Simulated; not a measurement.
# How long does CCSD(T) take for Ge3?

Ge3 has 3 atoms, and is taken here with a charge of +1 and with spin multiplicity 4, which need not be its ground state. A run at the CCSD(T)/def2-TZVPP level (144 basis functions) finished in 19 s, on 4 threads of an Arm Neoverse V1, building on an earlier run.

Neighbour distances: Ge–Ge 2.47 Å. Single points, computed with an electronic-structure code. Settings: unrestricted; no search from other starts; started from an earlier run. Each run used 4 threads of an Arm Neoverse V1.

| Method | Basis | Energy (hartree) | Correlation energy (hartree) | Wall time | Notes |
| --- | --- | --- | --- | --- | --- |
| LDA | def2-TZVP (144 functions) | −6221.23361 | – | 1.2 s |  |
| PBE-D4 | def2-TZVP (144 functions) | −6229.77292 | – | 2.5 s |  |
| r²SCAN-D4 | def2-TZVP (144 functions) | −6230.66735 | – | 6.5 s |  |
| HSE06-D4 | def2-TZVP (144 functions) | −6229.92070 | – | 4.4 s |  |
| LC-ωPBE | def2-TZVP (144 functions) | −6229.82064 | – | 7.0 s |  |
| PBE0-D4 | def2-TZVP (144 functions) | −6229.91736 | – | 5.5 s |  |
| B2PLYP | def2-TZVP (144 functions) | −6229.59511 | – | 7.5 s | 27 frozen orbitals |
| MP2 | def2-TZVP (144 functions) | −6226.46078 | −0.63893 | 4.3 s | 27 frozen orbitals |
| RPA@PBE | def2-TZVP (144 functions) | −6226.71845 | −0.96129 | 3.3 s | 27 frozen orbitals |
| CCSD(T) | def2-TZVPP (144 functions) | −6226.48894 | −0.66708 | 19 s | 27 frozen orbitals |

No ratio to PBE-D4/def2-TZVP is drawn for the higher levels, because of different settings or a start from an earlier run.

The CCSD(T)/def2-TZVPP run was launched with `dft run in.yaml --threads 4 --pin off --events-out ev --progress --plain --max-ram 3916MiB`.

Each time is the wall time of a single run on a host shared with other jobs, which makes it rough. The program was a development build of December 2026, and later builds may differ in speed. Results belong to these settings; their convergence is not shown here.
